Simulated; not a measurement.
# What PBE and CCSD(T) cost for CH6N2Si

CH6N2Si (SMILES C[SiH3].N#N) has 10 atoms, and is taken here as neutral and with spin multiplicity 1. A run at the CCSD(T)/def2-TZVPPD level (261 basis functions) took 97 s, on 4 threads of an Arm Neoverse V1.

Neighbour distances: Si–C 1.87 Å, N–N 1.09 Å, Si–H 1.49 Å, C–H 1.09 Å. No bond of normal length joins N2 and CH6Si, which come within 3.25 Å. Single points, run with an electronic-structure code. Each one ran with 4 threads of an Arm Neoverse V1.

| Method | Basis | Energy (hartree) | Correlation energy (hartree) | HOMO–LUMO gap (eV) | Wall time | Notes |
| --- | --- | --- | --- | --- | --- | --- |
| BLYP-D4 | def2-TZVPPD (261 functions) | −440.76366 | – | – | 2.0 s |  |
| PBE-D4 | def2-TZVPPD (261 functions) | −440.46580 | – | – | 1.7 s |  |
| B97M-V | def2-TZVPPD (261 functions) | −440.71228 | – | – | 6.5 s |  |
| r²SCAN-D4 | def2-TZVPPD (261 functions) | −440.68766 | – | – | 2.9 s |  |
| HF | STO-3G (30 functions) | −433.99826 | – | – | 0.10 s |  |
| B3LYP-D4 | def2-TZVPPD (261 functions) | −440.84273 | – | – | 2.2 s |  |
| PBE0-D4 | def2-TZVPPD (261 functions) | −440.50251 | – | 8.69 | 2.4 s |  |
| ωB97M-V | def2-TZVPPD (261 functions) | −440.72066 | – | – | 6.5 s |  |
| B2PLYP | def2-TZVPPD (261 functions) | −440.56870 | – | – | 4.6 s | 8 frozen orbitals |
| MP2 | def2-QZVPPD (463 functions) | −440.06290 | −0.73655 | – | 17 s | 8 frozen orbitals |
| CCSD(T) | def2-TZVPPD (261 functions) | −440.07124 | −0.76019 | – | 97 s | 8 frozen orbitals |

On like hardware and at like settings, ωB97M-V/def2-TZVPPD took about 3.8 times as long as PBE-D4/def2-TZVPPD, B2PLYP/def2-TZVPPD about 2.7 times and CCSD(T)/def2-TZVPPD about 57 times. No ratio to PBE-D4/def2-TZVPPD is drawn for MP2/def2-QZVPPD, since the runs differ in settings.

The CCSD(T)/def2-TZVPPD run was launched with `dft run in.yaml --threads 4 --pin off --events-out ev --progress --plain --max-ram 9574MiB`.

Each time is the wall time of a single run on a shared host, where other jobs can slow it. The times of the program are those of a development build of December 2026. Unless noted, its times include a search for a lower state from other starts. Results belong to these settings; their convergence is not shown here.
